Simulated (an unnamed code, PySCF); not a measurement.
# The cost of calculations on C4H8O

C4H8O (SMILES CC1COC1) has 13 atoms, and is taken here as neutral and with spin multiplicity 1. A run at the CCSD(T)/def2-TZVPP level (267 basis functions) needed 2.5 min in the unnamed code, on 4 threads of an Arm Neoverse V2.

Neighbour distances: C–O 1.43 Å, C–C 1.51 to 1.53 Å, C–H 1.09 to 1.10 Å. Single points, computed with the unnamed code. Hardware for each run: 4 threads of an Arm Neoverse V2.

| Method | Basis | Energy (hartree) | Correlation energy (hartree) | HOMO–LUMO gap (eV) | Dipole (D) | Wall time | Notes |
| --- | --- | --- | --- | --- | --- | --- | --- |
| PBE-D4 | def2-TZVPP (267 functions) | −232.22197 | – | 5.89 | 1.89 | 2.0 s | also forces |
| r²SCAN-D4 | def2-TZVPP (267 functions) | −232.37624 | – | 6.84 | 1.96 | 3.9 s | also forces |
| B3LYP-D4 | def2-TZVPP (267 functions) | −232.53212 | – | 7.73 | 2.02 | 3.4 s | also forces |
| PBE0-D4 | def2-TZVPP (267 functions) | −232.24686 | – | 8.30 | – | 2.1 s |  |
| ωB97X-V | def2-TZVPP (267 functions) | −232.44633 | – | 12.63 | – | 5.5 s |  |
| B2PLYP | def2-TZVPP (267 functions) | −232.31124 | – | – | – | 4.2 s | 5 frozen orbitals |
| MP2 | def2-QZVPP (525 functions) | −232.02794 | −0.97914 | – | – | 21 s | 5 frozen orbitals |
| CCSD(T) | def2-TZVPP (267 functions) | −232.03568 | −0.99763 | – | – | 2.5 min | 5 frozen orbitals |

At the same numerical settings on the same kind of machine, r²SCAN-D4/def2-TZVPP took about 1.9 times as long as PBE-D4/def2-TZVPP, and B3LYP-D4/def2-TZVPP about 1.6 times. No ratio to PBE-D4/def2-TZVPP is drawn for the other higher levels, since the runs differ in settings.

Another geometry was used too. Neighbour distances: C–O 1.43 Å, C–C 1.52 to 1.54 Å, C–H 1.09 Å. NMR calculations, run with PySCF 2.14.0 (with in-house routines). Settings: density fitting. Hardware for each run: 1 thread of an Intel Xeon Platinum 8488C (Sapphire Rapids).

| Method | Basis | Mean C shielding (ppm) | Mean H shielding (ppm) | HOMO–LUMO gap (eV) | Notes |
| --- | --- | --- | --- | --- | --- |
| HCTH407 | pcSseg-1 (125 functions) | 128.5 | 28.41 | 5.92 | also field gradients |
| PBE0 | aug-pcSseg-1 (202 functions) | 132.1 | 28.27 | 7.30 | continuum solvent, methanol |

The CCSD(T)/def2-TZVPP run was launched with `dft run in.yaml --threads 4 --pin off --events-out ev --progress --plain --max-ram 10444MiB`.

Times are wall-clock times, each measured once on a shared host, where other jobs can slow it. The times of the unnamed code are those of a development build of December 2026. Unless noted, its times include a search for a lower state from other starts. Results belong to these settings; their convergence is not shown here.
